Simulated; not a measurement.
# MgO at 2 levels of theory: results, times and hardware

The system is a periodic cell of composition MgO. A run at the HSE06 level (64 atoms, 1×1×1 shifted k mesh) needed 17 s, on one NVIDIA GB300 GPU and 8 threads of an Arm Neoverse V2.

Cell: 64 atoms, space group P1, edges of 8.429 Å, angles of 90°, 9.36 Å³ per atom. Single points with forces, populations and analysis of states, computed with an electronic-structure code. Settings: plane waves to 420 eV with PAW; a 1×1×1 shifted k mesh; no spin polarisation; symmetry off. Hardware for each run: one NVIDIA GB300 GPU and 8 threads of an Arm Neoverse V2.
- PBEsol (also stress): 3.2 s; gap 4.32 eV, largest force 7.345 eV/Å
- HSE06: 17 s; gap 6.05 eV, largest force 7.566 eV/Å

No cost ratio is given, since the runs differ in settings. From PBEsol to HSE06 the gap goes from 4.32 to 6.05 eV. The forces show that the atoms are well away from equilibrium.

Times are wall-clock times, each measured once on a shared host, where other jobs can slow it. Other jobs may have used the GPU too. The program was a development build of December 2026, and later builds may differ in speed. Gaps are read on the k mesh, which can miss the band edges. The 1×1×1 mesh is coarse, and a denser one would cost more. The results hold for the settings shown, and need not be converged.
